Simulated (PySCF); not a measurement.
C7H5FO at 2 levels of theory: results, times and hardware

C7H5FO (SMILES C=C1C=CC(=O)C(F)=C1) has 14 atoms, and is taken here as neutral and with spin multiplicity 1. A TDDFT calculation at the PBE0/def2-SVPD level (226 basis functions) finished in 43 s in PySCF, on 1 thread of an Arm Neoverse V1. Every run below took under a minute.

Neighbour distances: C–F 1.34 Å, C–O 1.22 Å, C–C 1.34 to 1.48 Å, C–H 1.08 Å. TDDFT calculations with polarisability, computed with PySCF 2.14.0 (with in-house routines). Settings: density fitting. Each run used 1 thread of an Arm Neoverse V1.

Method  Basis                        Lowest singlet excitation (eV)  HOMO–LUMO gap (eV)  Wall time  Notes
KT3     aug-cc-pVDZ (252 functions)  2.78                            2.68                31 s       6 singlets and 2 triplets; continuum solvent, chloroform
PBE0    def2-SVPD (226 functions)    3.06                            4.45                43 s       6 singlets and 2 triplets

No cost ratio is given, since the runs differ in settings.

Each time is the wall time of a single run on a shared host, where other jobs can slow it. Results belong to these settings; their convergence is not shown here.
